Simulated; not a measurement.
# C2H8SeSi: results and run times by method

C2H8SeSi (SMILES [SiH3]CC[SeH]) has 12 atoms, and is taken here as neutral and with spin multiplicity 1. A run at the CCSD(T)/def2-TZVPP level (264 basis functions) took 3.7 min, on 4 threads of an Arm Neoverse V2. Every run below took under five minutes.

Neighbour distances include: C–Se 1.96 Å, Si–C 1.88 Å, C–C 1.52 Å, Se–H 1.47 Å. Single points, computed with an electronic-structure code. Each run used 4 threads of an Arm Neoverse V2.

| Method | Basis | Energy (hartree) | Correlation energy (hartree) | HOMO–LUMO gap (eV) | Dipole (D) | Wall time | Notes |
| --- | --- | --- | --- | --- | --- | --- | --- |
| PBE-D4 | def2-TZVPP (264 functions) | −2771.47803 | – | 4.42 | 0.90 | 2.7 s | also forces |
| r²SCAN-D4 | def2-TZVPP (264 functions) | −2772.01393 | – | 4.96 | 1.02 | 5.5 s | also forces |
| PBE0-D4 | def2-TZVPP (264 functions) | −2771.60226 | – | 6.45 | – | 3.5 s |  |
| ωB97M-V | def2-TZVPP (264 functions) | −2771.88686 | – | 10.41 | 0.94 | 14 s | also forces |
| ωB97X-V | def2-TZVPP (264 functions) | −2771.81575 | – | 10.81 | – | 9.0 s |  |
| B2PLYP | def2-TZVPP (264 functions) | −2771.52108 | – | – | – | 6.5 s | 16 frozen orbitals |
| MP2 | def2-QZVPP (513 functions) | −2770.35815 | −1.09446 | – | – | 29 s | 16 frozen orbitals |
| CCSD(T) | def2-TZVPP (264 functions) | −2770.04485 | −0.84152 | – | – | 3.7 min | 16 frozen orbitals |

On like hardware and at like settings, r²SCAN-D4/def2-TZVPP took about 2.0 times as long as PBE-D4/def2-TZVPP, and ωB97M-V/def2-TZVPP about 5.0 times. No ratio to PBE-D4/def2-TZVPP is drawn for the other higher levels, since the runs differ in settings.

The CCSD(T)/def2-TZVPP run was launched with `dft run in.yaml --threads 4 --pin off --events-out ev --progress --plain --max-ram 10444MiB`.

Times are wall-clock times, each measured once on a host shared with other jobs, which makes it rough. The program was a development build of December 2026, and later builds may differ in speed. Unless noted, its times include a search for a lower state from other starts. Results belong to these settings; their convergence is not shown here.
